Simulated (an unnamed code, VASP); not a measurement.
# Cs2NbAgSe4 at 3 levels of theory: results, times and hardware

The system is a crystal of composition Cs2NbAgSe4. A run at the HSE06 level (16 atoms, 2×2×2 k mesh) finished in 9.8 min in the unnamed code, on 6 threads of an AMD EPYC 7R43 (Zen 3).

Cell: 16 atoms, space group Fddd, edges of 14.769, 13.167 and 7.974 Å, angles of 84.9°, 62.6° and 32.5°, 36.15 Å³ per atom. Single points with forces, stress, DOS, Bader charges, populations and fields on a grid, run with the unnamed code. Settings: no spin polarisation. Hardware for each run: 6 threads of an AMD EPYC 7R43 (Zen 3).

| Method | Basis | k mesh | Gap (eV) | Pressure (GPa) | Largest force (eV/Å) | Wall time | Notes |
| --- | --- | --- | --- | --- | --- | --- | --- |
| r²SCAN | PAW (an earlier set), 500 eV | 4×4×4 | 2.12 | 0.0 | 0.007 | 2.9 min | also bands on a path |
| HSE06 | PAW (an earlier set), 420 eV | 2×2×2 | 2.76 | 0.0 | 0.228 | 9.8 min | also bands on a path |
| PBE0 | PAW (an earlier set), 420 eV | 2×2×2 | 3.47 | −0.1 | 0.231 | 3.7 min |  |

No ratio to r²SCAN is drawn for HSE06 or PBE0, since the runs differ in settings.

The cell is the same as above. Single point with forces and stress, computed with VASP 6.6.1. Settings: plane waves to 400 eV with PAW (Ag, Cs_sv, Nb_sv, Se); a 2×2×2 k mesh; no spin polarisation; PBE0 (PRECFOCK = Fast). Result: gap 3.50 eV, pressure −0.3 GPa, largest force 0.257 eV/Å.

Starting cell: 16 atoms, space group Fddd, edges of 14.552, 12.989 and 7.855 Å, angles of 84.8°, 62.7° and 32.5°, 34.89 Å³ per atom. Relaxation of cell and atoms, run with the unnamed code. Settings: plane waves to 500 eV with PAW (an earlier set); a 4×4×4 k mesh; no spin polarisation. r²SCAN took 3.3 min on 6 threads of an AMD EPYC 7R43 (Zen 3). Result: relaxed volume 36.15 Å³/atom, gap 2.12 eV.

The HSE06 run was launched with `dft run input.yaml --threads 6 --pin off --max-ram 14336MiB --backend cpu --events-out ev --progress --plain --runs-dir out`.

Times are wall-clock times, each measured once on a shared host, where other jobs can slow it. The unnamed code was a development build of December 2026, and later builds may differ in speed. Gaps are read on the k mesh, which can miss the band edges. The results hold for the settings shown, and need not be converged.
